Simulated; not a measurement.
# C4H14O4SiZn at 10 levels of theory: results, times and hardware

C4H14O4SiZn has 24 atoms, and is taken here as neutral and with spin multiplicity 1. A run at the CCSD(T)/def2-TZVP level (399 basis functions) took 30 s, on one NVIDIA H100 GPU and 4 threads of an AMD EPYC 7R13 (Zen 3). Every run below took under a minute.

Neighbour distances include: Zn–C 1.97 to 1.98 Å, Si–O 1.64 to 1.66 Å, C–C 1.53 Å, O–H 0.96 Å. No bond of normal length joins C4H10Zn and SiH4O4, which come within 1.99 Å. Single points, run with an electronic-structure code. Hardware for each run: one NVIDIA H100 GPU and 4 threads of an AMD EPYC 7R13 (Zen 3).

| Method | Basis | Energy (hartree) | Dipole (D) | Wall time | Notes |
| --- | --- | --- | --- | --- | --- |
| LDA | def2-TZVPP | −2523.34839 | 1.66 | 2.5 s | also forces |
| PBE-D4 | def2-TZVPP | −2530.11180 | 1.73 | 2.8 s | also forces |
| B97M-V | def2-TZVPP | −2530.54450 | 1.78 | 3.8 s | also forces |
| r²SCAN-D4 | def2-TZVPP | −2530.78635 | 1.77 | 2.9 s | also forces |
| B3LYP-D4 | def2-TZVPP | −2531.17566 | 1.75 | 3.2 s | also forces |
| PBE0-D4 | def2-TZVPP | −2530.18568 | 1.74 | 2.8 s | also forces |
| ωB97M-V | def2-TZVPP | −2530.76613 | 1.78 | 4.5 s | also forces |
| B2PLYP | def2-TZVPP | −2530.41554 | – | 4.1 s |  |
| MP2 | def2-TZVPP | −2528.87795 | – | 2.5 s |  |
| CCSD(T) | def2-TZVP (399 functions) | −2528.72418 | – | 30 s |  |

No ratio to PBE-D4/def2-TZVPP is drawn for the higher levels, because of different settings or a GPU on a shared host.

Each time is the wall time of a single run on a shared host, where other jobs can slow it. Other jobs may have used the GPU too. The times of the program are those of a development build of December 2026. Unless noted, its times include a search for a lower state from other starts. The results hold for the settings shown, and need not be converged.
